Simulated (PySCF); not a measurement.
# C6H9NP: results and run times by method

C6H9NP (SMILES [C-]#CCP(N)C1CC1) has 17 atoms, and is taken here with a charge of −1 and with spin multiplicity 1. A run at the M06/ma-def2-SVP level (193 basis functions) needed 25 s in PySCF, on 1 thread of an Intel Xeon Platinum 8259CL (Cascade Lake). Every run below took under a minute.

Neighbour distances include: P–N 1.69 Å, C–P 1.86 to 1.91 Å, C–C 1.24 to 1.50 Å, N–H 1.01 to 1.08 Å. Single points, computed with PySCF 2.14.0 (with in-house routines). Settings: ma-def2-SVP (193 functions); density fitting. Each one ran with 1 thread of an Intel Xeon Platinum 8259CL (Cascade Lake).
- M06: 25 s; energy −629.51980 hartree, HOMO–LUMO gap 3.98 eV
- M06-2X: 45 s; energy −629.60553 hartree, HOMO–LUMO gap 6.08 eV

No ratio is drawn from the two times, since the runs differ in settings.

Times are wall-clock times, each measured once on a host shared with other jobs, which makes it rough. Results belong to these settings; their convergence is not shown here.
